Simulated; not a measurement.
# What r²SCAN and B3LYP cost for GaN2H6Cl

GaN2H6Cl has 10 atoms, and is taken here as neutral and with spin multiplicity 1. A geometry optimisation at the B3LYP-D4/def2-SVP level (108 basis functions) finished in 35 s, on 4 threads of an Arm Neoverse V2. Every run below took under a minute.

Neighbour distances at the start: Ga–Cl 2.16 Å, Ga–N 1.81 to 1.89 Å, N–H 1.01 to 1.02 Å, H–H 0.72 Å. No bond of normal length joins GaN2H4Cl and H2, which come within 2.27 Å. Geometry optimisation, computed with an electronic-structure code. Settings: def2-SVP (108 functions). B3LYP-D4 took 35 s on 4 threads of an Arm Neoverse V2. Result: energy −2497.83661 hartree, dipole 2.69 D.

Neighbour distances at the start: Ga–Cl 2.22 Å, Ga–N 1.80 Å, N–H 1.01 Å, H–H 0.72 Å. No bond of normal length joins GaN2H4Cl and H2, which come within 2.57 Å. Geometry optimisation, run with an electronic-structure code. Settings: def2-SVP (108 functions). r²SCAN-D4 took 23 s on 4 threads of an Arm Neoverse V1. Result: energy −2497.66211 hartree, dipole 2.81 D.

The B3LYP-D4 run was launched with `dft run input.yaml --threads 4 --pin off --max-ram 5120MiB --backend cpu --events-out ev --progress --plain --runs-dir out`.

Each time is the wall time of a single run on a host shared with other jobs, which makes it rough. The program was a development build of December 2026, and later builds may differ in speed. Unless noted, its times include a search for a lower state from other starts. The results hold for the settings shown, and need not be converged.
